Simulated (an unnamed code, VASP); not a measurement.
What PBE and HSE06 cost for TiTe

The system is a crystal of composition TiTe. A run at the HSE06 level (2 atoms, 4×4×4 k mesh) finished in 2.0 min in the unnamed code, on 2 threads of an Arm Neoverse V1.

Cell: 2 atoms, space group Fm-3m, edges of 4.313 Å, angles of 60°, 28.37 Å³ per atom. Single points with forces and stress, run with the unnamed code.

Method    Basis                           k mesh  Gap (eV)  Pressure (GPa)  Wall time  Hardware                    Notes
PBE       PAW, 420 eV                     6×6×6   none      −10.7           2.3 s      2 threads, Arm Neoverse V1  no spin polarisation; also bands on a path
r²SCAN    PAW, 500 eV                     8×8×8   none      −11.4           5.3 s      2 threads, Arm Neoverse V1  no spin polarisation; also fields on a grid
HF        PAW, 420 eV                     4×4×4   none      −11.0           26 s       2 threads, Arm Neoverse V1  no spin polarisation; also fields on a grid
HSE06     PAW, 420 eV                     4×4×4   none      −13.0           2.0 min    2 threads, Arm Neoverse V1  no spin polarisation; also bands on a path
PBE0+SOC  fully relativistic PAW, 420 eV  4×4×4   none      −11.9           4.7 min    2 threads, Arm Neoverse N1  noncollinear spin

No ratio to PBE is drawn for r²SCAN, HSE06 or PBE0+SOC, since the runs differ in hardware or settings.

The starting cell is the same as above. Relaxations of cell and atoms, run with the unnamed code. Settings: an 8×8×8 k mesh; no spin polarisation. Each run used 2 threads of an Intel Xeon Platinum 8259CL (Cascade Lake).

Method  Basis        Relaxed volume (Å³/atom)  Gap (eV)  Wall time
RPBE    PAW, 420 eV  23.22                     none      6.9 s
r²SCAN  PAW, 500 eV  22.45                     none      19 s

No ratio is drawn from the two times, since the runs differ in settings.

The cell is the same as at the start above. Single points, computed with VASP 6.6.1. Settings: no spin polarisation. Hardware for each run: 1 MPI rank on an Intel Xeon Platinum 8481C (Sapphire Rapids).

Method    Basis                    k mesh  Gap (eV)  Pressure (GPa)  Notes
PBE       PAW (Te, Ti_sv), 500 eV  8×8×8   none      −10.6           also fields on a grid
r²SCAN+U  PAW (Te, Ti_sv), 550 eV  8×8×8   none      −8.7            U = 6 eV on Ti
r²SCAN50  PAW (Te, Ti_sv), 440 eV  4×4×4   none      −16.5

The HSE06 run was launched with:
    dft run input.yaml --threads 2 --pin off --max-ram 5632MiB --backend cpu --events-out ev --progress --plain --runs-dir out

Times are wall-clock times, each measured once on a host shared with other jobs, which makes it rough. The unnamed code was a development build of December 2026, and later builds may differ in speed. With spin, its times can include a search for a lower state. The results hold for the settings shown, and need not be converged.
